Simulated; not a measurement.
# The cost of calculations on SrPd2

The system is a crystal of composition SrPd2. A relaxation of cell and atoms at the r²SCAN level (6 atoms, 8×8×8 k mesh) needed 1.9 min, on 1 thread of an Arm Neoverse V2.

Starting cell: 6 atoms, space group Fd-3m, edges of 5.534 Å, angles of 60°, 19.97 Å³ per atom. Relaxations of cell and atoms, run with an electronic-structure code. Settings: an 8×8×8 k mesh; no spin polarisation. Each one ran with 1 thread of an Arm Neoverse V2.
- PBE (plane waves to 420 eV with PAW): 46 s; relaxed volume 20.79 Å³/atom, no gap
- PBEsol (plane waves to 420 eV with PAW; also fields on a grid): 51 s; relaxed volume 19.59 Å³/atom, no gap
- r²SCAN (plane waves to 500 eV with PAW): 1.9 min; relaxed volume 20.21 Å³/atom, no gap

No ratio to PBE is drawn for r²SCAN, since the runs differ in settings.

The r²SCAN run was launched with `dft run input.yaml --threads 1 --pin off --max-ram 2560MiB --backend cpu --events-out ev --progress --plain --runs-dir out`.

Each time is the wall time of a single run on a shared host, where other jobs can slow it. The times of the program are those of a development build of December 2026. The results hold for the settings shown, and need not be converged.
